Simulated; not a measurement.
# NHO at 11 levels of theory: results, times and hardware

NHO has 3 atoms, and is taken here with a charge of +1 and with spin multiplicity 4, which need not be its ground state. A run at the CCSD(T)/def2-QZVPP level (144 basis functions) finished in 38 s, on 4 threads of an Arm Neoverse V2. Every run below took under a minute.

Neighbour distances: N–O 1.21 Å, N–H 1.03 Å. Single points, run with an electronic-structure code. Settings: unrestricted.

| Method | Basis | Energy (hartree) | Correlation energy (hartree) | Wall time | Hardware | Notes |
| --- | --- | --- | --- | --- | --- | --- |
| PBE | cc-pVDZ (33 functions) | −129.78939 | – | 1.2 s | 1 thread, AMD EPYC 7R13 (Zen 3) |  |
| r²SCAN | cc-pVDZ (33 functions) | −129.87144 | – | 3.1 s | 1 thread, AMD EPYC 7R13 (Zen 3) |  |
| HF | cc-pVDZ (33 functions) | −129.35093 | – | 0.27 s | 1 thread, AMD EPYC 7R13 (Zen 3) |  |
| B3LYP | cc-pVDZ (33 functions) | −129.92615 | – | 0.79 s | 1 thread, AMD EPYC 7R13 (Zen 3) |  |
| PBE0 | cc-pVDZ (33 functions) | −129.79453 | – | 0.76 s | 1 thread, AMD EPYC 7R13 (Zen 3) |  |
| ωB97M-V | cc-pVDZ (33 functions) | −129.88815 | – | 2.3 s | 1 thread, AMD EPYC 7R13 (Zen 3) |  |
| B2PLYP | cc-pVDZ (33 functions) | −129.81758 | – | 1.1 s | 1 thread, AMD EPYC 7R13 (Zen 3) | 2 frozen orbitals |
| RPA@PBE | cc-pVDZ (33 functions) | −129.75244 | −0.42328 | 1.6 s | 1 thread, AMD EPYC 7R13 (Zen 3) | 2 frozen orbitals |
| CCSD(T) | cc-pVDZ (33 functions) | −129.62325 | −0.27232 | 1.5 s | 1 thread, AMD EPYC 7R13 (Zen 3) | 2 frozen orbitals |
| CCSD(T) | def2-QZVPP (144 functions) | −129.77158 | −0.36930 | 38 s | 4 threads, Arm Neoverse V2 | 2 frozen orbitals |
| CCSDT(Q) | cc-pVDZ (33 functions) | −129.62441 | −0.27349 | 12 s | 1 thread, AMD EPYC 7R13 (Zen 3) | 2 frozen orbitals |
| CCSDTQ | cc-pVDZ (33 functions) | −129.62440 | −0.27347 | 53 s | 1 × NVIDIA H100 + 2 threads, AMD EPYC 7R13 (Zen 3) | 2 frozen orbitals |

No ratio to PBE/cc-pVDZ is drawn for the higher levels, because of different hardware or settings or searches for a lower state. CCSDTQ/cc-pVDZ lies 1.15 millihartree below CCSD(T)/cc-pVDZ.

The CCSD(T)/def2-QZVPP run was launched with `dft run in.yaml --threads 4 --pin off --events-out ev --progress --plain --max-ram 9574MiB`.

Times are wall-clock times, each measured once on a host shared with other jobs, which makes it rough. Other jobs may have used the GPU too. The program was a development build of December 2026, and later builds may differ in speed. Unless noted, its times include a search for a lower state from other starts. Results belong to these settings; their convergence is not shown here.
